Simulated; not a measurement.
# SiNH2S: results and run times by method

SiNH2S (SMILES N=[SiH][S]) has 5 atoms, and is taken here as neutral and with spin multiplicity 2. A run at the CCSD(T)/def2-TZVPP level (143 basis functions) took 83 s, on 2 threads of an Intel Xeon Platinum 8259CL (Cascade Lake). Every run below took under five minutes.

Neighbour distances: Si–S 1.97 Å, Si–N 1.69 Å, Si–H 1.48 Å, N–H 1.02 Å. Single points, run with an electronic-structure code. Settings: def2-TZVPP (143 functions); unrestricted. Hardware for each run: 2 threads of an Intel Xeon Platinum 8259CL (Cascade Lake).

| Method | Energy (hartree) | Correlation energy (hartree) | Wall time | Notes |
| --- | --- | --- | --- | --- |
| PBE-D4 | −743.26973 | – | 10 s |  |
| r²SCAN-D4 | −743.56735 | – | 15 s |  |
| B3LYP-D4 | −743.69265 | – | 11 s |  |
| PBE0-D4 | −743.32304 | – | 14 s |  |
| ωB97M-V | −743.58080 | – | 43 s |  |
| CCSD(T) | −742.61497 | −0.51158 | 83 s | 11 frozen orbitals |

No ratio to PBE-D4 is drawn for the higher levels, because of different settings or searches for a lower state. ⟨S²⟩ of the unrestricted determinant reaches 0.93, against 0.75 for a pure spin state.

The CCSD(T) run was launched with `dft run in.yaml --threads 2 --pin off --events-out ev --progress --plain --max-ram 4352MiB`.

Times are wall-clock times, each measured once on a shared host, where other jobs can slow it. The program was a development build of December 2026, and later builds may differ in speed. Unless noted, its times include a search for a lower state from other starts. The results hold for the settings shown, and need not be converged.
